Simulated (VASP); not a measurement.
The cost of calculations on MnInO3

The system is a crystal of composition MnInO3. A run at the r²SCAN level (10 atoms, 11×11×3 k mesh) took 39 min in VASP, with 1 MPI rank on an Intel Xeon (Emerald Rapids).

Starting cell: 10 atoms, space group P6_3/mmc, edges of 3.462, 3.462 and 11.825 Å, angles of 90°, 90° and 120°, 12.27 Å³ per atom. Relaxation of cell and atoms, computed with VASP 6.6.1. Further output: populations. Settings: plane waves to 600 eV with PAW (In_d, Mn_pv, O); a 6×6×2 k mesh; spin-polarised. PBEsol took 23 min with 1 MPI rank on an Intel Xeon. Result: relaxed volume 11.56 Å³/atom, no gap, net moment 7.72 μB.

Another cell: 10 atoms, space group P6_3/mmc, edges of 3.364, 3.364 and 12.312 Å, angles of 90°, 90° and 120°, 12.07 Å³ per atom. Single point with forces and stress, run with VASP 6.6.1. Settings: plane waves to 660 eV with PAW (In_d, Mn_pv, O); an 11×11×3 k mesh; no spin polarisation. r²SCAN took 39 min with 1 MPI rank on an Intel Xeon (Emerald Rapids). Result: no gap, pressure −14.6 GPa, largest force 0.695 eV/Å.

The forces show that the atoms are well away from equilibrium. The time of r²SCAN includes a first step with PBE, which took 12 min.

Each step of the r²SCAN run was launched with:
    mpirun -np 1 vasp_std > vasp.out

Each time is the wall time of a single run on a host shared with other jobs, which makes it rough. The results hold for the settings shown, and need not be converged.
